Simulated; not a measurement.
How long does CCSD(T) take for C2H10O2Si3?

C2H10O2Si3 has 17 atoms, and is taken here as neutral and with spin multiplicity 1. A run at the CCSD(T)/def2-SVP level (160 basis functions) finished in 43 s, on 4 threads of an Arm Neoverse V1. Every run below took under a minute.

Neighbour distances include: Si–Si 2.53 Å, Si–O 1.67 to 1.71 Å, Si–C 1.90 to 1.91 Å, C–O 1.42 Å. Single points, computed with an electronic-structure code. Each run used 4 threads of an Arm Neoverse V1.

Method   Basis                       Energy (hartree)  Correlation energy (hartree)  Wall time  Notes
MP2      def2-TZVPP (390 functions)  −1099.50376       −1.17594                      14 s       19 frozen orbitals
CCSD(T)  def2-SVP (160 functions)    −1098.76788       −1.03958                      43 s       19 frozen orbitals

No ratio is drawn from the two times, since the runs differ in settings.

Another geometry was used too. Neighbour distances include: Si–Si 2.55 Å, Si–O 1.62 to 1.67 Å, Si–C 1.89 to 1.92 Å, C–O 1.41 Å. Single point, computed with an electronic-structure code. Settings: def2-SVP (160 functions); no search from other starts. r²SCAN-D4 took 3.3 s on 4 threads of an Arm Neoverse V1. Result: energy −1100.58002 hartree.

The CCSD(T)/def2-SVP run was launched with:
    dft run input.yaml --threads 4 --pin off --max-ram 7830MiB --events-out events.jsonl --progress --plain --runs-dir runs

Times are wall-clock times, each measured once on a shared host, where other jobs can slow it. The times of the program are those of a development build of December 2026. Unless noted, its times include a search for a lower state from other starts. The results hold for the settings shown, and need not be converged.
